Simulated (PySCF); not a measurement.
# The cost of calculations on C2H4NOSi

C2H4NOSi (SMILES N#CC[O+]=[SiH2]) has 9 atoms, and is taken here with a charge of +1 and with spin multiplicity 1. A run at the PBE0-D3(BJ)/cc-pVTZ level (210 basis functions) needed 12 s in PySCF, on 1 thread of an Intel Xeon Platinum 8259CL (Cascade Lake).

Neighbour distances include: Si–O 1.59 Å, C–O 1.43 Å, C–N 1.16 Å, C–C 1.46 Å. Single points, computed with PySCF 2.14.0 (with in-house routines). Settings: density fitting. Each run used 1 thread of an Intel Xeon Platinum 8259CL (Cascade Lake).

| Method | Basis | Energy (hartree) | HOMO–LUMO gap (eV) | Wall time |
| --- | --- | --- | --- | --- |
| B3LYP-D3(BJ) | def2-TZVP (185 functions) | −497.89023 | 5.04 | 9.2 s |
| PBE0-D3(BJ) | cc-pVTZ (210 functions) | −497.48674 | 5.49 | 12 s |

No ratio is drawn from the two times, since the runs differ in settings.

Each time is the wall time of a single run on a host shared with other jobs, which makes it rough. The results hold for the settings shown, and need not be converged.
